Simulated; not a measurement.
# The cost of calculations on C3H5GaMg

C3H5GaMg has 10 atoms, and is taken here as neutral and with spin multiplicity 1. A run at the CCSD(T)/def2-SVP level (117 basis functions) finished in 33 s, on 2 threads of an Intel Xeon at 2.5 GHz (Skylake/Cascade Lake).

Neighbour distances: Mg–Ga 3.16 Å, Ga–C 2.26 Å, C–C 1.38 to 1.43 Å, C–H 1.09 to 1.10 Å. Single points, computed with an electronic-structure code. Each one ran with 2 threads of an Intel Xeon at 2.5 GHz (Skylake/Cascade Lake).
- PBE0 (def2-TZVPD, 245 functions; also forces): 23 s; energy −2241.75874 hartree, HOMO–LUMO gap 3.47 eV, dipole 1.45 D
- MP2 (def2-TZVPP, 243 functions; 13 frozen orbitals): 23 s; energy −2240.27862 hartree, correlation energy −0.91556 hartree
- CCSD(T) (def2-SVP, 117 functions; 13 frozen orbitals): 33 s; energy −2239.62846 hartree, correlation energy −0.71583 hartree

No ratio to PBE0/def2-TZVPD is drawn for MP2/def2-TZVPP or CCSD(T)/def2-SVP, since the runs differ in settings.

Another geometry was used too. Neighbour distances: Mg–Ga 2.66 Å, Ga–C 2.24 Å, C–C 1.34 to 1.45 Å, C–H 1.08 to 1.10 Å. Single point, computed with an electronic-structure code. Settings: def2-SVP (117 functions); no search from other starts. r²SCAN-D4 took 4.8 s on 2 threads of an Intel Xeon at 2.5 GHz (Skylake/Cascade Lake). Result: energy −2241.69011 hartree, HOMO–LUMO gap 1.67 eV.

The CCSD(T)/def2-SVP run was launched with `dft run input.yaml --threads 2 --pin off --max-ram 4350MiB --events-out events.jsonl --progress --plain --runs-dir runs`.

Times are wall-clock times, each measured once on a host shared with other jobs, which makes it rough. The times of the program are those of a development build of December 2026. Unless noted, its times include a search for a lower state from other starts. The results hold for the settings shown, and need not be converged.
